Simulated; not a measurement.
# What MP2 and CCSD(T) cost for CH2ClInSn

CH2ClInSn has 6 atoms, and is taken here with a charge of +1 and with spin multiplicity 2. A run at the CCSD(T)/def2-SVP level (94 basis functions) took 38 s, on 2 threads of an Intel Xeon Platinum 8259CL (Cascade Lake).

Neighbour distances include: In–Sn 3.51 Å, Sn–C 2.20 Å, C–Cl 1.76 Å, Sn–H 1.77 Å. Single points, computed with an electronic-structure code. Settings: unrestricted; core potential. Each run used 2 threads of an Intel Xeon Platinum 8259CL (Cascade Lake).
- MP2 (def2-TZVPP, 201 functions; 14 frozen orbitals): 49 s; energy −901.76599 hartree, correlation energy −0.88928 hartree
- CCSD(T) (def2-SVP, 94 functions; 14 frozen orbitals): 38 s; energy −901.12198 hartree, correlation energy −0.45945 hartree

No cost ratio is given, since the runs differ in settings.

The CCSD(T)/def2-SVP run was launched with `dft run input.yaml --threads 2 --pin off --max-ram 4350MiB --events-out events.jsonl --progress --plain --runs-dir runs`.

Times are wall-clock times, each measured once on a shared host, where other jobs can slow it. The program was a development build of December 2026, and later builds may differ in speed. Unless noted, its times include a search for a lower state from other starts. Results belong to these settings; their convergence is not shown here.
